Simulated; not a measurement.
# What r²SCAN and CCSD(T) cost for C4H5BOS

C4H5BOS (SMILES Bc1ccc(S)o1) has 12 atoms, and is taken here as neutral and with spin multiplicity 1. A run at the CCSD(T)/def2-SVP level (127 basis functions) finished in 19 s, on 2 threads of an Intel Xeon Platinum 8488C (Sapphire Rapids). Every run below took under a minute.

Neighbour distances include: C–S 1.74 Å, C–O 1.33 to 1.40 Å, C–C 1.39 to 1.41 Å, B–C 1.51 Å. Single points, run with an electronic-structure code. Each one ran with 2 threads of an Intel Xeon Platinum 8488C (Sapphire Rapids).

| Method | Basis | Energy (hartree) | Correlation energy (hartree) | Wall time | Notes |
| --- | --- | --- | --- | --- | --- |
| MP2 | def2-TZVPP (298 functions) | −652.66107 | −1.13489 | 10 s | 11 frozen orbitals |
| CCSD(T) | def2-SVP (127 functions) | −652.10021 | −1.00035 | 19 s | 11 frozen orbitals |

No cost ratio is given, since the runs differ in settings.

Another geometry was used too. Neighbour distances include: C–S 1.74 Å, C–O 1.33 to 1.38 Å, C–C 1.38 to 1.40 Å, B–C 1.52 Å. Single point, run with an electronic-structure code. Settings: def2-SVP (127 functions); no search from other starts. r²SCAN-D4 took 1.7 s on 2 threads of an Intel Xeon Platinum 8488C (Sapphire Rapids). Result: energy −653.17841 hartree, HOMO–LUMO gap 3.33 eV.

The CCSD(T)/def2-SVP run was launched with `dft run input.yaml --threads 2 --pin off --max-ram 5220MiB --events-out events.jsonl --progress --plain --runs-dir runs`.

Times are wall-clock times, each measured once on a host shared with other jobs, which makes it rough. The program was a development build of December 2026, and later builds may differ in speed. Unless noted, its times include a search for a lower state from other starts. Results belong to these settings; their convergence is not shown here.
